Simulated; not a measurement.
# What PBE and CCSD(T) cost for C2H3Te

C2H3Te has 6 atoms, and is taken here with a charge of +1 and with spin multiplicity 1. A run at the CCSD(T)/def2-TZVPP level (154 basis functions) took 25 s, on 2 threads of an Intel Xeon Platinum 8488C (Sapphire Rapids). Every run below took under a minute.

Neighbour distances: C–Te 1.93 Å, C–C 1.28 Å, Te–H 1.67 Å, C–H 1.09 Å. Single points, computed with an electronic-structure code. Settings: def2-TZVPP (154 functions); core potential. Each one ran with 2 threads of an Intel Xeon Platinum 8488C (Sapphire Rapids).
- PBE-D4: 1.4 s; energy −345.60060 hartree
- r²SCAN-D4: 2.3 s; energy −345.76133 hartree
- B3LYP-D4: 2.0 s; energy −345.80359 hartree
- PBE0-D4: 1.7 s; energy −345.61672 hartree, HOMO–LUMO gap 5.17 eV
- ωB97M-V: 4.3 s; energy −345.63334 hartree
- CCSD(T) (6 frozen orbitals): 25 s; energy −344.95052 hartree, correlation energy −0.78470 hartree

At the same numerical settings on the same kind of machine, r²SCAN-D4 took about 1.6 times as long as PBE-D4, ωB97M-V about 3.1 times and CCSD(T) about 17 times.

The CCSD(T) run was launched with `dft run in.yaml --threads 2 --pin off --events-out ev --progress --plain --max-ram 4352MiB`.

Times are wall-clock times, each measured once on a host shared with other jobs, which makes it rough. The times of the program are those of a development build of December 2026. Unless noted, its times include a search for a lower state from other starts. Results belong to these settings; their convergence is not shown here.
